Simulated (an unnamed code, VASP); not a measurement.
# LaGaO3: results and run times by method

The system is a crystal of composition LaGaO3. A relaxation of cell and atoms at the r²SCAN+rVV10 level (10 atoms, 6×6×6 k mesh) finished in 21 s in the unnamed code, on 4 threads of an Intel Xeon 6975P-C (Granite Rapids).

Starting cell: 10 atoms, space group I4/mcm, edges of 5.494 Å, angles of 120.5°, 120.5° and 89.1°, 11.63 Å³ per atom. Relaxation of cell and atoms, run with the unnamed code. Further output: fields on a grid. Settings: plane waves to 500 eV with PAW; a 6×6×6 k mesh; no spin polarisation. r²SCAN+rVV10 took 21 s on 4 threads of an Intel Xeon 6975P-C (Granite Rapids). Result: relaxed volume 11.64 Å³/atom, gap 3.93 eV.

The cell is the same as at the start above. Single point with forces, stress and fields on a grid, run with VASP 6.6.1. Settings: plane waves to 600 eV with PAW (Ga_d, La, O); a 6×6×6 k mesh; no spin polarisation; PBEsol. Result: gap 3.44 eV, pressure 0.0 GPa, largest force 0.017 eV/Å.

The r²SCAN+rVV10 run was launched with `dft run input.yaml --threads 4 --pin off --max-ram 4608MiB --backend cpu --events-out ev --progress --plain --runs-dir out`.

Each time is the wall time of a single run on a host shared with other jobs, which makes it rough. The unnamed code was a development build of December 2026, and later builds may differ in speed. Gaps are read on the k mesh, which can miss the band edges. Results belong to these settings; their convergence is not shown here.
